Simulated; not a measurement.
# How long does CCSD(T) take for BrCl2?

BrCl2 has 3 atoms, and is taken here with a charge of −1 and with spin multiplicity 1. A run at the CCSD(T)/def2-TZVPPD level (159 basis functions) finished in 13 s, on 2 threads of an Arm Neoverse V2.

Neighbour distances: Br–Cl 2.44 Å, Cl–Cl 2.31 Å. Single points, computed with an electronic-structure code. Each one ran with 2 threads of an Arm Neoverse V2.

| Method | Basis | Energy (hartree) | Correlation energy (hartree) | HOMO–LUMO gap (eV) | Wall time | Notes |
| --- | --- | --- | --- | --- | --- | --- |
| PBE-D4 | def2-TZVPPD (159 functions) | −3493.92950 | – | – | 1.4 s |  |
| revPBE-D4 | def2-TZVPPD (159 functions) | −3494.30332 | – | – | 1.4 s |  |
| B97M-V | def2-TZVPPD (159 functions) | −3493.97032 | – | – | 6.0 s |  |
| r²SCAN-D4 | def2-TZVPPD (159 functions) | −3494.60425 | – | – | 3.3 s |  |
| HF | STO-3G (36 functions) | −3453.73175 | – | – | 0.10 s |  |
| HSE06-D4 | def2-TZVPPD (159 functions) | −3494.06580 | – | – | 2.5 s |  |
| PBE0-D4 | def2-TZVPPD (159 functions) | −3494.07580 | – | 4.65 | 2.2 s |  |
| ωB97M-V | def2-TZVPPD (159 functions) | −3494.47518 | – | – | 7.0 s |  |
| B2PLYP | def2-TZVPPD (159 functions) | −3494.03172 | – | – | 3.7 s | 19 frozen orbitals |
| MP2 | def2-QZVPPD (256 functions) | −3492.60877 | −1.05693 | – | 7.5 s | 19 frozen orbitals |
| CCSD(T) | def2-TZVPPD (159 functions) | −3492.23928 | −0.76083 | – | 13 s | 19 frozen orbitals |

With matching settings and hardware, ωB97M-V/def2-TZVPPD took about 5.2 times as long as PBE-D4/def2-TZVPPD, B2PLYP/def2-TZVPPD about 2.7 times and CCSD(T)/def2-TZVPPD about 9.3 times. No ratio to PBE-D4/def2-TZVPPD is drawn for MP2/def2-QZVPPD, since the runs differ in settings.

The CCSD(T)/def2-TZVPPD run was launched with `dft run in.yaml --threads 2 --pin off --events-out ev --progress --plain --max-ram 5222MiB`.

Times are wall-clock times, each measured once on a shared host, where other jobs can slow it. The times of the program are those of a development build of December 2026. Unless noted, its times include a search for a lower state from other starts. The results hold for the settings shown, and need not be converged.
